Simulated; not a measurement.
# How long does HSE06 take for Ga31SnP32?

The system is a supercell of composition Ga31SnP32. A run at the HSE06 level (64 atoms, 1×1×1 shifted k mesh) needed 68 s, on one NVIDIA GB300 GPU and 8 threads of an Arm Neoverse V2. Every run below took under five minutes.

Cell: 64 atoms, edges of 10.877 Å, angles of 90°, 20.11 Å³ per atom. Single point with forces, populations and analysis of states, computed with an electronic-structure code. Settings: plane waves to 420 eV with PAW; a 1×1×1 shifted k mesh; spin-polarised; symmetry off. HSE06 took 68 s on one NVIDIA GB300 GPU and 8 threads of an Arm Neoverse V2. Result: largest force 0.158 eV/Å.

At one k point in this cell, the results of HSE06 may be off.

Starting cell: 64 atoms, edges of 10.877 Å, angles of 90°, 20.11 Å³ per atom. Its atoms' positions may differ from those above. Relaxation of the atoms, computed with an electronic-structure code. Further output: populations. Settings: plane waves to 420 eV with PAW; a 1×1×1 shifted k mesh; spin-polarised; symmetry off. PBEsol took 10 s on one NVIDIA GB300 GPU and 8 threads of an Arm Neoverse V2. Result: gap 0.14 eV, net moment 1.00 μB.

The HSE06 run was launched with `dft run in.yaml --threads 8 --pin off --max-ram 118750MiB --runs-dir r --events-out ev --progress --plain --backend cuda --devices 0,`.

Each time is the wall time of a single run on a shared host, where other jobs can slow it. Other jobs may have used the GPU too. The program was a development build of December 2026, and later builds may differ in speed. With spin, its times can include a search for a lower state. Gaps lie between the cell's highest filled and lowest empty level on the k mesh. The results hold for the settings shown, and need not be converged.
